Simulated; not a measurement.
# C2HGeSi: results and run times by method

C2HGeSi (SMILES [SiH]#C[C]#[Ge]) has 5 atoms, and is taken here as neutral and with spin multiplicity 2. A run at the r²SCAN-D4/def2-SVP level (83 basis functions) took 2.7 s, on 1 thread of an Intel Xeon 6975P-C (Granite Rapids). Every run below took under ten seconds.

Neighbour distances: Ge–C 1.84 Å, Si–C 1.80 Å, C–C 1.25 Å, Si–H 1.48 Å. Single points, computed with an electronic-structure code. Settings: unrestricted. Each one ran with 1 thread of an Intel Xeon 6975P-C (Granite Rapids).

| Method | Basis | Energy (hartree) | Wall time | Notes |
| --- | --- | --- | --- | --- |
| r²SCAN-D4 | def2-SVP (83 functions) | −2442.67288 | 2.7 s | no search from other starts |
| HF | STO-3G (38 functions) | −2412.56666 | 1.9 s |  |

No cost ratio is given, since the runs differ in settings. ⟨S²⟩ of the unrestricted determinant reaches 1.26, against 0.75 for a pure spin state.

The r²SCAN-D4/def2-SVP run was launched with `dft run input.yaml --threads 1 --pin off --max-ram 2610MiB --events-out events.jsonl --progress --plain --runs-dir runs`.

Times are wall-clock times, each measured once on a host shared with other jobs, which makes it rough. The times of the program are those of a development build of December 2026. Unless noted, its times include a search for a lower state from other starts. The results hold for the settings shown, and need not be converged.
